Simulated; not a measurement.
# The cost of calculations on RuSi11N16

The system is a supercell of composition RuSi11N16. A run at the HSE06 level (28 atoms, 1×1×1 shifted k mesh) finished in 17 s, on 8 threads of an AMD EPYC 7R43 (Zen 3), building on an earlier run.

Cell: 28 atoms, edges of 7.663, 7.663 and 5.852 Å, angles of 90°, 90° and 120°, 10.63 Å³ per atom. Single points with forces, computed with an electronic-structure code. Settings: a 1×1×1 shifted k mesh; no spin polarisation. Hardware for each run: 8 threads of an AMD EPYC 7R43 (Zen 3).

| Method | Basis | Gap (eV) | Largest force (eV/Å) | Wall time | Notes |
| --- | --- | --- | --- | --- | --- |
| PBE | PAW (an earlier set), 550 eV | 1.17 | 0.008 | 3.0 s |  |
| r²SCAN | PAW (an earlier set), 500 eV | 1.49 | 0.310 | 4.6 s |  |
| HSE06 | PAW (an earlier set), 420 eV | 2.79 | 0.352 | 17 s | started from an earlier run; also populations and analysis of states |

No ratio to PBE is drawn for r²SCAN or HSE06, since the runs differ in settings.

The HSE06 run was launched with `dft run input.yaml --threads 8 --pin off --max-ram 18841MiB --backend cpu --events-out ev --progress --plain --runs-dir out`.

Each time is the wall time of a single run on a shared host, where other jobs can slow it. The times of the program are those of a development build of December 2026. Gaps lie between the cell's highest filled and lowest empty level on the k mesh. The 1×1×1 mesh is coarse, and a denser one would cost more. Results belong to these settings; their convergence is not shown here.
